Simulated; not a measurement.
# How long does r²SCAN take for MnNi?

The system is a crystal of composition MnNi. A relaxation of cell and atoms at the r²SCAN level (8 atoms, 4×4×4 k mesh) took 3.0 min, on 2 threads of an Intel Xeon Platinum 8259CL (Cascade Lake).

Starting cell: 8 atoms, space group P2_13, edges of 4.812 Å, angles of 90°, 13.93 Å³ per atom. Relaxation of cell and atoms, run with an electronic-structure code. Further output: populations. Settings: plane waves to 500 eV with PAW; a 4×4×4 k mesh; spin-polarised. r²SCAN took 3.0 min on 2 threads of an Intel Xeon Platinum 8259CL (Cascade Lake). Result: relaxed volume 12.69 Å³/atom, no gap, net moment 18.07 μB.

Another cell: 8 atoms, space group P2_13, edges of 4.816 Å, angles of 90°, 13.96 Å³ per atom. Single point with forces, stress and populations, computed with an electronic-structure code. Settings: plane waves to 420 eV with PAW; a 4×4×4 k mesh; spin-polarised. PBEsol took 5.1 s on 2 threads of an AMD EPYC 9R45 (Zen 5). Result: no gap, pressure −16.1 GPa, largest force 0.160 eV/Å, net moment 17.80 μB.

The r²SCAN run was launched with `dft run input.yaml --threads 2 --pin off --max-ram 5120MiB --backend cpu --events-out ev --progress --plain --runs-dir out`.

Each time is the wall time of a single run on a shared host, where other jobs can slow it. The program was a development build of December 2026, and later builds may differ in speed. With spin, its times can include a search for a lower state. Some runs may not have reached the lowest state. Results belong to these settings; their convergence is not shown here.
